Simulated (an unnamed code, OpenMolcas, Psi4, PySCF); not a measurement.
# What PBE and CCSDTQ cost for SiHCl

SiHCl has 3 atoms, and is taken here as neutral and with spin multiplicity 1. A run at the CCSDTQ/cc-pVDZ level (41 basis functions) took 21 s in the unnamed code, on one NVIDIA H100 GPU and 2 threads of an AMD EPYC 7R13 (Zen 3).

Neighbour distances: Si–Cl 2.08 Å, Si–H 1.53 Å. The geometry need not be a minimum. Single points, run with the unnamed code.

| Method | Basis | Energy (hartree) | Correlation energy (hartree) | Wall time | Hardware | Notes |
| --- | --- | --- | --- | --- | --- | --- |
| PBE | cc-pVTZ (82 functions) | −749.97341 | – | 1.4 s | 1 thread, AMD EPYC 7R13 (Zen 3) | unrestricted |
| r²SCAN | cc-pVTZ (82 functions) | −750.24951 | – | 6.5 s | 1 thread, AMD EPYC 7R13 (Zen 3) | unrestricted |
| HF | cc-pVTZ (82 functions) | −749.04278 | – | 2.6 s | 1 thread, AMD EPYC 7R13 (Zen 3) | unrestricted |
| B3LYP | cc-pVTZ (82 functions) | −750.35023 | – | 2.1 s | 1 thread, AMD EPYC 7R13 (Zen 3) | unrestricted |
| PBE0 | cc-pVTZ (82 functions) | −750.03682 | – | 3.2 s | 1 thread, AMD EPYC 7R13 (Zen 3) | unrestricted |
| ωB97M-V | cc-pVTZ (82 functions) | −750.27272 | – | 4.8 s | 1 thread, AMD EPYC 7R13 (Zen 3) | unrestricted |
| B2PLYP | cc-pVTZ (82 functions) | −750.06341 | – | 4.5 s | 1 thread, AMD EPYC 7R13 (Zen 3) | 10 frozen orbitals; unrestricted |
| RPA@PBE | cc-pVTZ (82 functions) | −749.53258 | −0.51451 | 1.9 s | 1 thread, AMD EPYC 7R13 (Zen 3) | 10 frozen orbitals; unrestricted |
| SC-NEVPT2(2,2) | cc-pVTZ (82 functions) | −749.32942 | – | 1.5 s | 1 × NVIDIA H100 + 2 threads, AMD EPYC 7R13 (Zen 3) | frozen core |
| CCSD(T) | cc-pVTZ (82 functions) | −749.37632 | −0.33352 | 7.0 s | 1 thread, AMD EPYC 7R13 (Zen 3) | 10 frozen orbitals; unrestricted |
| CCSDT(Q) | cc-pVTZ (82 functions) | −749.37826 | −0.33546 | 16 s | 1 × NVIDIA H100 + 2 threads, AMD EPYC 7R13 (Zen 3) | 10 frozen orbitals; unrestricted |
| CCSDTQ | cc-pVDZ (41 functions) | −749.26476 | −0.25381 | 21 s | 1 × NVIDIA H100 + 2 threads, AMD EPYC 7R13 (Zen 3) | 10 frozen orbitals |

No ratio to PBE/cc-pVTZ is drawn for the higher levels, because of different hardware or settings or searches for a lower state. ⟨S²⟩ of the unrestricted determinant reaches 0.28, against 0.00 for a pure spin state. CCSDT(Q)/cc-pVTZ lies 1.94 millihartree below CCSD(T)/cc-pVTZ. The T1 diagnostic reaches 0.070, so coupled cluster is less dependable here than usual.

Neighbour distances: Si–Cl 2.08 Å, Si–H 1.53 Å. Single points, computed with Psi4 1.11. Settings: cc-pVTZ (82 functions). Hardware for each run: 1 thread of an Intel Xeon at 2.5 GHz (Skylake/Cascade Lake).

| Method | Energy (hartree) | Correlation energy (hartree) | HOMO–LUMO gap (eV) | Dipole (D) | Notes |
| --- | --- | --- | --- | --- | --- |
| SVWN5 | −747.66652 | – | 1.96 | 0.88 |  |
| M06-L | −750.30120 | – | 2.56 | 0.97 |  |
| HF | −749.04104 | – | 9.75 | 1.26 |  |
| PBE0 | −750.03683 | – | 4.02 | 0.99 |  |
| DSD-PBEP86 | −749.71562 | – | – | – | 10 frozen orbitals; density fitting for correlation |
| MP2 | −749.32959 | −0.28855 | – | – | 10 frozen orbitals |
| MP3 | −749.36062 | −0.31958 | – | – | 10 frozen orbitals |
| CCSD(T) | −749.37653 | −0.33549 | – | – | 10 frozen orbitals |

MP2 gives 86 % of the correlation energy of CCSD(T).

The geometry is the same as just above. Single points, run with OpenMolcas 26.06. Settings: cc-pVTZ (82 functions). Hardware for each run: 1 thread of an Intel Xeon 6975P-C (Granite Rapids).

| Method | Energy (hartree) | Correlation energy (hartree) | HOMO–LUMO gap (eV) | Dipole (D) | Notes |
| --- | --- | --- | --- | --- | --- |
| PBE | −749.97340 | – | 2.08 | 0.83 | also forces |
| r²SCAN | −750.24950 | – | 2.41 | 0.87 | also forces |
| HF | −749.04104 | – | 9.75 | 1.26 | also forces |
| PBE0 | −750.03683 | – | 4.02 | 0.99 | also forces |
| B2PLYP | −750.06341 | – | – | – | 10 frozen orbitals |
| MP2 | −749.32959 | −0.28855 | – | – | 10 frozen orbitals |
| CCSD(T) | −749.37653 | −0.33549 | – | – | 10 frozen orbitals |

MP2 gives 86 % of the correlation energy of CCSD(T).

Neighbour distances: Si–Cl 2.08 Å, Si–H 1.53 Å. NMR calculations, computed with PySCF 2.14.0 (with in-house routines). Settings: pcSseg-2 (100 functions); density fitting. Each one ran with 1 thread of an Intel Xeon 6975P-C (Granite Rapids).

| Method | Mean H shielding (ppm) | HOMO–LUMO gap (eV) |
| --- | --- | --- |
| KT3 | 20.74 | 2.17 |
| B97-2 | 20.78 | 3.76 |

The CCSDTQ/cc-pVDZ run was launched with `dft run in.yaml --threads 2 --pin off --events-out ev --progress --plain --max-ram 24576MiB --backend cuda --devices 0, --max-vram 18GiB`.

Times are wall-clock times, each measured once on a shared host, where other jobs can slow it. Other jobs may have used the GPU too. The times of the unnamed code are those of a development build of December 2026. Unless noted, its times include a search for a lower state from other starts. Results belong to these settings; their convergence is not shown here.
